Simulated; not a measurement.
# LiAl: results and run times by method

LiAl has 2 atoms, and is taken here as neutral and with spin multiplicity 1. A run at the full CI/aug-cc-pVTZ level (96 basis functions) finished in 64 s, on 1 thread of an Intel Xeon at 2.8 GHz. Every run below took under five minutes.

Neighbour distances: Li–Al 2.64 Å. Single points, computed with an electronic-structure code. Settings: aug-cc-pVTZ (96 functions). Hardware for each run: 1 thread of an Intel Xeon at 2.8 GHz.

| Method | Energy (hartree) | Correlation energy (hartree) | Wall time | Notes |
| --- | --- | --- | --- | --- |
| PBE | −249.72780 | – | 17 s | unrestricted |
| r²SCAN | −249.85151 | – | 37 s | unrestricted |
| HF | −249.32749 | – | 3.7 s | unrestricted |
| B3LYP | −249.91535 | – | 16 s | unrestricted |
| PBE0 | −249.75412 | – | 12 s | unrestricted |
| ωB97M-V | −249.86028 | – | 17 s | unrestricted |
| B2PLYP | −249.75282 | – | 12 s | 6 frozen orbitals; unrestricted |
| RPA@PBE | −249.45692 | −0.14191 | 24 s | 6 frozen orbitals; unrestricted |
| CCSD(T) | −249.39919 | −0.08829 | 2.4 s | 6 frozen orbitals |
| CCSDT(Q) | −249.40021 | −0.08931 | 16 s | 6 frozen orbitals |
| full CI | −249.40031 | – | 64 s | 6 frozen orbitals |

On like hardware and at like settings, CCSDT(Q) took about 6.7 times as long as CCSD(T), and full CI about 27 times. ⟨S²⟩ of the unrestricted determinant reaches 0.95, against 0.00 for a pure spin state. CCSDT(Q) lies 1.02 millihartree below CCSD(T).

The full CI run was launched with `dft run in.yaml --threads 1 --pin off --events-out ev --progress --plain --max-ram 2393MiB`.

Each time is the wall time of a single run on a shared host, where other jobs can slow it. The program was a development build of December 2026, and later builds may differ in speed. Unless noted, its times include a search for a lower state from other starts. Results belong to these settings; their convergence is not shown here.
